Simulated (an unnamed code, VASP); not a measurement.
# The cost of calculations on Be2SnN2

The system is a crystal of composition Be2SnN2. A relaxation of cell and atoms at the r²SCAN+rVV10 level (5 atoms, 12×12×12 k mesh) finished in 79 s in the unnamed code, on 2 threads of an Arm Neoverse V2.

Starting cell: 5 atoms, space group I4/mmm, edges of 6.882 Å, angles of 157.1°, 157.1° and 32.5°, 9.82 Å³ per atom. Relaxation of cell and atoms, run with the unnamed code. Further output: fields on a grid. Settings: plane waves to 500 eV with PAW; a 12×12×12 k mesh; no spin polarisation. r²SCAN+rVV10 took 79 s on 2 threads of an Arm Neoverse V2. Result: relaxed volume 9.85 Å³/atom, no gap.

The cell is the same as at the start above. Single point with forces and stress, run with VASP 6.6.1. Settings: plane waves to 600 eV with PAW (Be, N, Sn_d); an 8×8×8 k mesh; no spin polarisation; PBEsol with 1 MPI rank on an Intel Xeon. Result: no gap, pressure 0.2 GPa, largest force 0.039 eV/Å.

The r²SCAN+rVV10 run was launched with `dft run input.yaml --threads 2 --pin off --max-ram 2211MiB --backend cpu --events-out ev --progress --plain --runs-dir out`.

Times are wall-clock times, each measured once on a shared host, where other jobs can slow it. The unnamed code was a development build of December 2026, and later builds may differ in speed. The results hold for the settings shown, and need not be converged.
